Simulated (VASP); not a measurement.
# NiCu at 3 levels of theory: results, times and hardware

The system is a periodic cell of composition NiCu. A run at the r²SCAN level (2 atoms, 9×9×5 k mesh) needed 5.6 min in VASP, with 1 MPI rank on an Intel Xeon 6975P-C (Granite Rapids). Every run below took under ten minutes.

Cell: 2 atoms, space group P1, edges of 2.430, 2.430 and 4.133 Å, angles of 90°, 90° and 116°, 10.97 Å³ per atom. Single points with forces, stress, bands on a path and populations, run with VASP 6.6.1. Settings: plane waves to 520 eV with PAW (Cu, Ni); a 9×9×5 k mesh; spin-polarised. Each one ran with 1 MPI rank on an Intel Xeon 6975P-C (Granite Rapids).

| Method | Gap (eV) | Pressure (GPa) | Largest force (eV/Å) | Wall time |
| --- | --- | --- | --- | --- |
| AM05 | none | 43.5 | 10.865 | 88 s |
| PBE | none | 54.1 | 11.365 | 86 s |
| r²SCAN | none | 46.6 | 10.995 | 5.6 min |

No ratio to PBE is drawn for r²SCAN, since the runs differ in settings. The forces show that the atoms are well away from equilibrium.

The r²SCAN run was launched with `mpirun -np 1 vasp_std > vasp.out`.

Each time is the wall time of a single run on a host shared with other jobs, which makes it rough. The results hold for the settings shown, and need not be converged.
